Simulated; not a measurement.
Si4H10O3F2 at 12 levels of theory: results, times and hardware

Si4H10O3F2 has 19 atoms, and is taken here as neutral and with spin multiplicity 1. A run at the CCSD(T)/def2-TZVPP level (463 basis functions) finished in 46 s, on one NVIDIA H100 GPU and 4 threads of an AMD EPYC 7R13 (Zen 3). Every run below took under a minute.

Neighbour distances: Si–F 1.58 Å, Si–O 1.60 to 1.66 Å, Si–H 1.48 Å, F–H 0.94 Å. No bond of normal length joins Si4H9O3F and HF, which come within 1.72 Å. The geometry need not be a minimum. Single points, computed with an electronic-structure code.

Method     Basis                       Energy (hartree)  Correlation energy (hartree)  HOMO–LUMO gap (eV)  Wall time  Hardware                                            Notes
BLYP-D4    def2-TZVPP (463 functions)  −1589.89796       –                             –                   7.0 s      1 × NVIDIA H100 + 4 threads, AMD EPYC 7R13 (Zen 3)
PBE-D4     def2-TZVPP (463 functions)  −1588.89384       –                             –                   5.5 s      1 × NVIDIA H100 + 4 threads, AMD EPYC 7R13 (Zen 3)
B97M-V     def2-TZVPP (463 functions)  −1589.50443       –                             –                   7.0 s      1 × NVIDIA H100 + 4 threads, AMD EPYC 7R13 (Zen 3)
r²SCAN-D4  def2-TZVPP (463 functions)  −1589.64940       –                             –                   5.5 s      1 × NVIDIA H100 + 4 threads, AMD EPYC 7R13 (Zen 3)
HF         STO-3G (71 functions)       −1565.98954       –                             –                   0.50 s     4 threads, AMD EPYC 7R13 (Zen 3)
B3LYP-D4   def2-TZVPP (463 functions)  −1590.06569       –                             –                   5.5 s      1 × NVIDIA H100 + 4 threads, AMD EPYC 7R13 (Zen 3)
PBE0-D4    def2-TZVPP (463 functions)  −1589.02139       –                             8.44                7.5 s      1 × NVIDIA H100 + 4 threads, AMD EPYC 7R13 (Zen 3)
ωB97M-V    def2-TZVPP (463 functions)  −1589.73611       –                             –                   9.5 s      1 × NVIDIA H100 + 4 threads, AMD EPYC 7R13 (Zen 3)
PBE-QIDH   def2-TZVPP (463 functions)  −1588.63382       –                             –                   5.5 s      1 × NVIDIA H100 + 4 threads, AMD EPYC 7R13 (Zen 3)  25 frozen orbitals
MP2        def2-QZVPP (865 functions)  −1587.56973       −1.84853                      –                   8.5 s      1 × NVIDIA H100 + 4 threads, AMD EPYC 7R13 (Zen 3)  25 frozen orbitals
RPA@PBE    def2-TZVPP (463 functions)  −1588.29220       −2.76175                      –                   5.5 s      1 × NVIDIA H100 + 4 threads, AMD EPYC 7R13 (Zen 3)  25 frozen orbitals
CCSD(T)    def2-TZVPP (463 functions)  −1587.48753       −1.82609                      –                   46 s       1 × NVIDIA H100 + 4 threads, AMD EPYC 7R13 (Zen 3)  25 frozen orbitals

No ratio to PBE-D4/def2-TZVPP is drawn for the higher levels, because of different settings or a GPU on a shared host.

The CCSD(T)/def2-TZVPP run was launched with:
    dft run in.yaml --threads 4 --pin off --events-out ev --progress --plain --max-ram 66560MiB --backend cuda --devices 0, --max-vram 37GiB

Times are wall-clock times, each measured once on a host shared with other jobs, which makes it rough. Other jobs may have used the GPU too. The times of the program are those of a development build of December 2026. Unless noted, its times include a search for a lower state from other starts. The results hold for the settings shown, and need not be converged.
